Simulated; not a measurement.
# AlB2SiNH8: results and run times by method

AlB2SiNH8 has 13 atoms, and is taken here with a charge of +1 and with spin multiplicity 2. A run at the PBE-QIDH/def2-SVPD level (172 basis functions) finished in 29 s, on 4 threads of an Arm Neoverse V2. Every run below took under a minute.

Neighbour distances include: Al–N 1.76 Å, B–Si 1.87 to 2.39 Å, Al–B 2.22 to 2.25 Å, B–B 1.63 Å. Single point with forces, run with an electronic-structure code. Settings: def2-SVPD (172 functions); unrestricted. PBE-QIDH (13 frozen orbitals) took 29 s on 4 threads of an Arm Neoverse V2. Result: energy −639.98958 hartree.

Another geometry was used too. Neighbour distances: Al–N 2.21 Å, B–Si 2.34 Å, B–B 2.04 Å, N–H 1.26 Å. No bond of normal length joins its 8 pieces, which come within 1.49 Å. The geometry need not be a minimum. Single point with forces, computed with an electronic-structure code. Settings: aug-cc-pVTZ (422 functions); unrestricted. LC-ωPBE took 38 s on 4 threads of an Arm Neoverse V2. Result: energy −640.26663 hartree.

The PBE-QIDH/def2-SVPD run was launched with `dft run in.yaml --threads 4 --pin off --events-out ev --progress --plain --max-ram 10444MiB`.

Times are wall-clock times, each measured once on a shared host, where other jobs can slow it. The times of the program are those of a development build of December 2026. Unless noted, its times include a search for a lower state from other starts. The results hold for the settings shown, and need not be converged.
